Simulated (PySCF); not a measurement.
# Timings for BGeSi2H7O: LC-ωPBE and PBE0

BGeSi2H7O (SMILES [SiH3]B[Si][O][GeH3]) has 12 atoms, and is taken here as neutral and with spin multiplicity 1. An NMR calculation at the PBE0/pcSseg-1 level (158 basis functions) needed 33 s in PySCF, on 1 thread of an Arm Neoverse V1. Every run below took under a minute.

Neighbour distances include: Ge–O 1.81 Å, Si–O 1.65 Å, B–Si 1.95 to 2.03 Å, Ge–H 1.53 to 1.54 Å. NMR calculation with field gradients, a triplet excitation and fields on a grid, computed with PySCF 2.14.0 (with in-house routines). Settings: pcSseg-1 (158 functions); density fitting. PBE0 took 33 s on 1 thread of an Arm Neoverse V1. Result: mean H shielding 25.74 ppm, HOMO–LUMO gap 3.10 eV.

Another geometry was used too. Neighbour distances include: Ge–O 1.74 Å, Si–O 1.63 Å, B–Si 1.86 to 1.96 Å, Ge–H 1.50 Å. TDDFT calculation with polarisability, run with PySCF 2.14.0 (with in-house routines). Settings: def2-SVPD (185 functions); density fitting; continuum solvent, acetonitrile. LC-ωPBE (1 singlet and 2 triplets; Tamm–Dancoff) took 30 s on 1 thread of an Intel Xeon at 2.7 GHz. Result: lowest singlet excitation 2.06 eV, HOMO–LUMO gap 7.60 eV.

Times are wall-clock times, each measured once on a host shared with other jobs, which makes it rough. Results belong to these settings; their convergence is not shown here.
